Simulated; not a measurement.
# What PBEsol and HSE06 cost for Ta8HO20

The system is a supercell of composition Ta8HO20. A run at the HSE06 level (29 atoms, 1×1×1 shifted k mesh) finished in 93 s, on 8 threads of an Arm Neoverse V2, building on an earlier run. Every run below took under five minutes.

Cell: 29 atoms, edges of 12.505, 6.727 and 13.272 Å, angles of 68.6°, 30.1° and 81.3°, 16.82 Å³ per atom. Single points with forces, computed with an electronic-structure code. Settings: a 1×1×1 shifted k mesh; spin-polarised; total moment held.

| Method | Basis | Gap (eV) | Largest force (eV/Å) | Net moment (μB) | Wall time | Hardware | Notes |
| --- | --- | --- | --- | --- | --- | --- | --- |
| PBEsol | PAW (an earlier set), 550 eV | 3.04 | 0.006 | 1.00 | 3.3 s | 1 × NVIDIA H100 + 2 threads, AMD EPYC 7R13 (Zen 3) |  |
| r²SCAN | PAW (an earlier set), 500 eV | 3.77 | 0.120 | 1.00 | 3.4 s | 1 × NVIDIA H100 + 2 threads, AMD EPYC 7R13 (Zen 3) |  |
| HSE06 | PAW (an earlier set), 420 eV | 4.75 | 0.240 | 1.00 | 93 s | 8 threads, Arm Neoverse V2 | started from an earlier run; also populations, field gradients and analysis of states |
| HSE06 | PAW (an earlier set), 420 eV | 4.75 | 0.240 | 1.00 | 33 s | 1 × NVIDIA H100 + 2 threads, AMD EPYC 7R13 (Zen 3) | started from an earlier run; also populations, field gradients and analysis of states |

No ratio to PBEsol is drawn for r²SCAN, HSE06 (CPU) or HSE06 (GPU), since the runs differ in hardware or settings.

The HSE06 (CPU) run was launched with `dft run input.yaml --threads 8 --pin off --max-ram 19783MiB --backend cpu --events-out ev --progress --plain --runs-dir out`.

Each time is the wall time of a single run on a host shared with other jobs, which makes it rough. Other jobs may have used the GPU too. The times of the program are those of a development build of December 2026. With spin, its times can include a search for a lower state. Gaps lie between the cell's highest filled and lowest empty level on the k mesh. The 1×1×1 mesh is coarse, and a denser one would cost more. The results hold for the settings shown, and need not be converged.
